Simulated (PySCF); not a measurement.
# How long does B3LYP take for CeNH6O3?

CeNH6O3 has 11 atoms, and is taken here as neutral and with spin multiplicity 1. A run at the B3LYP level (119 basis functions) took 6.8 s in PySCF, on 2 threads of an Arm Neoverse V2, building on an earlier run. Every run below took under ten seconds.

Neighbour distances: Ce–O 2.17 Å, Ce–N 2.68 Å, O–H 0.96 Å, N–H 1.02 Å. Single points with forces, computed with PySCF 2.14.0. Settings: Ce lcecp-1-SVP with ECP47, O def2-SVP, H def2-SVP, N def2-SVP (119 functions); density fitting; one f electron in the core, outside the multiplicity; started from an earlier run. Hardware for each run: 2 threads of an Arm Neoverse V2.
- revPBE: 7.2 s; energy −316.20997 hartree, HOMO–LUMO gap 4.24 eV, dipole 4.13 D
- B3LYP: 6.8 s; energy −316.27764 hartree, HOMO–LUMO gap 5.96 eV, dipole 4.18 D

No ratio is drawn from the two times, because of a start from an earlier run.

The B3LYP run was launched with `OMP_NUM_THREADS=2 python run.py`.

Times are wall-clock times, each measured once on a shared host, where other jobs can slow it. The results hold for the settings shown, and need not be converged.
